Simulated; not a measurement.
Sr8Ti8CO23 at 2 levels of theory: results, times and hardware

The system is a supercell of composition Sr8Ti8CO23 with a charge of −2 per cell. A run at the HSE06 level (40 atoms, 1×1×1 shifted k mesh) needed 90 s, on 7 threads of an Arm Neoverse V2.

Cell: 40 atoms, edges of 7.783 Å, angles of 90°, 11.79 Å³ per atom. Single points with forces, populations and analysis of states, computed with an electronic-structure code. Settings: a 1×1×1 shifted k mesh; no spin polarisation; symmetry off. Hardware for each run: 7 threads of an Arm Neoverse V2.

Method  Basis        Gap (eV)  Largest force (eV/Å)  Wall time
r²SCAN  PAW, 500 eV  1.35      0.323                 16 s
HSE06   PAW, 420 eV  2.20      0.560                 90 s

No ratio is drawn from the two times, since the runs differ in settings.

The HSE06 run was launched with:
    dft run in.yaml --threads 7 --pin off --max-ram 13300MiB --runs-dir r --events-out ev --progress --plain

Each time is the wall time of a single run on a host shared with other jobs, which makes it rough. The program was a development build of December 2026, and later builds may differ in speed. Gaps lie between the cell's highest filled and lowest empty level on the k mesh. The 1×1×1 mesh is coarse, and a denser one would cost more. Results belong to these settings; their convergence is not shown here.
